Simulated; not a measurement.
# What PBE and CCSD(T) cost for CAlO

CAlO has 3 atoms, and is taken here with a charge of +1 and with spin multiplicity 5, which need not be its ground state. A run at the CCSD(T)/def2-QZVPP level (184 basis functions) finished in 12 s, on 4 threads of an Intel Xeon 6975P-C (Granite Rapids).

Neighbour distances: Al–O 1.60 Å, Al–C 1.89 Å. Single points, run with an electronic-structure code.

| Method | Basis | Energy (hartree) | Correlation energy (hartree) | Wall time | Hardware | Notes |
| --- | --- | --- | --- | --- | --- | --- |
| PBE | cc-pVDZ (46 functions) | −354.89986 | – | 2.5 s | 1 thread, Intel Xeon at 2.5 GHz | unrestricted |
| revPBE | cc-pVDZ (46 functions) | −355.08642 | – | 2.8 s | 1 thread, Intel Xeon at 2.5 GHz | unrestricted |
| r²SCAN | cc-pVDZ (46 functions) | −355.09602 | – | 6.0 s | 1 thread, Intel Xeon at 2.5 GHz | unrestricted; also forces |
| HF | cc-pVDZ (46 functions) | −354.19737 | – | 1.5 s | 1 thread, Intel Xeon at 2.5 GHz | unrestricted |
| B3LYP | cc-pVDZ (46 functions) | −355.18598 | – | 2.3 s | 1 thread, Intel Xeon at 2.5 GHz | unrestricted |
| BHLYP | cc-pVDZ (46 functions) | −355.13066 | – | 3.3 s | 1 thread, Intel Xeon at 2.5 GHz | unrestricted |
| PBE0 | cc-pVDZ (46 functions) | −354.93119 | – | 3.3 s | 1 thread, Intel Xeon at 2.5 GHz | unrestricted; also forces |
| B2PLYP | cc-pVDZ (46 functions) | −354.95712 | – | 3.3 s | 1 thread, Intel Xeon at 2.5 GHz | 7 frozen orbitals; unrestricted |
| RPA@PBE | cc-pVDZ (46 functions) | −354.59123 | −0.42270 | 4.3 s | 1 thread, Intel Xeon at 2.5 GHz | 7 frozen orbitals; unrestricted |
| CCSD | cc-pVDZ (46 functions) | −354.45327 | −0.25590 | 4.9 s | 1 thread, Intel Xeon at 2.5 GHz | 7 frozen orbitals; unrestricted |
| CCSD(T) | cc-pVDZ (46 functions) | −354.45914 | −0.26177 | 13 s | 1 thread, Intel Xeon at 2.5 GHz | 7 frozen orbitals; unrestricted; also forces |
| CCSD(T) | cc-pVTZ (94 functions) | −354.58669 | −0.33200 | 8.0 s | 1 × NVIDIA H100 + 2 threads, AMD EPYC 7R13 (Zen 3) | 7 frozen orbitals; unrestricted; also forces |
| CCSD(T) | def2-QZVPP (184 functions) | −354.62410 | −0.35415 | 12 s | 4 threads, Intel Xeon 6975P-C (Granite Rapids) | 7 frozen orbitals; unrestricted |
| CCSDT(Q) | cc-pVDZ (46 functions) | −354.46091 | −0.26353 | 73 s | 1 thread, Intel Xeon at 2.5 GHz | 7 frozen orbitals; unrestricted |
| full CI | STO-3G (19 functions) | −350.00911 | – | 2.4 s | 1 thread, Intel Xeon at 2.5 GHz | 7 frozen orbitals; restricted open-shell |

No ratio to PBE/cc-pVDZ is drawn for the higher levels, because of different hardware or settings or searches for a lower state. CCSDT(Q)/cc-pVDZ lies 1.77 millihartree below CCSD(T)/cc-pVDZ.

The CCSD(T)/def2-QZVPP run was launched with `dft run in.yaml --threads 4 --pin off --events-out ev --progress --plain --max-ram 9574MiB`.

Times are wall-clock times, each measured once on a host shared with other jobs, which makes it rough. Other jobs may have used the GPU too. The times of the program are those of a development build of December 2026. Unless noted, its times include a search for a lower state from other starts. Results belong to these settings; their convergence is not shown here.
